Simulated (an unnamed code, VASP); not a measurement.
# Mo12 at 2 levels of theory: results, times and hardware

The system is a slab of composition Mo12. A run at the r²SCAN+rVV10 level (12 atoms, 12×4×1 k mesh) needed 16 s in the unnamed code, on one NVIDIA H100 GPU and 2 threads of an AMD EPYC 7R13 (Zen 3).

Cell: 12 atoms, edges of 3.295, 9.319 and 26.757 Å, angles of 90°. Single point with forces, run with the unnamed code. Settings: plane waves to 500 eV with PAW (an earlier set); a 12×4×1 k mesh; no spin polarisation. r²SCAN+rVV10 took 16 s on one NVIDIA H100 GPU and 2 threads of an AMD EPYC 7R13 (Zen 3). Result: no gap, largest force 1.257 eV/Å.

The forces show that the atoms are well away from equilibrium.

Another structure of this composition: 12 atoms, edges of 5.474, 5.474 and 20.470 Å, angles of 90°, 90° and 109.5°. Single point with forces, stress and fields on a grid, computed with VASP 6.6.1. Settings: plane waves to 520 eV with PAW (Mo_sv); a 4×4×1 k mesh; no spin polarisation; PBE. Result: no gap, largest force 0.026 eV/Å.

Each time is the wall time of a single run on a shared host, where other jobs can slow it. Other jobs may have used the GPU too. The unnamed code was a development build of December 2026, and later builds may differ in speed. Results belong to these settings; their convergence is not shown here.
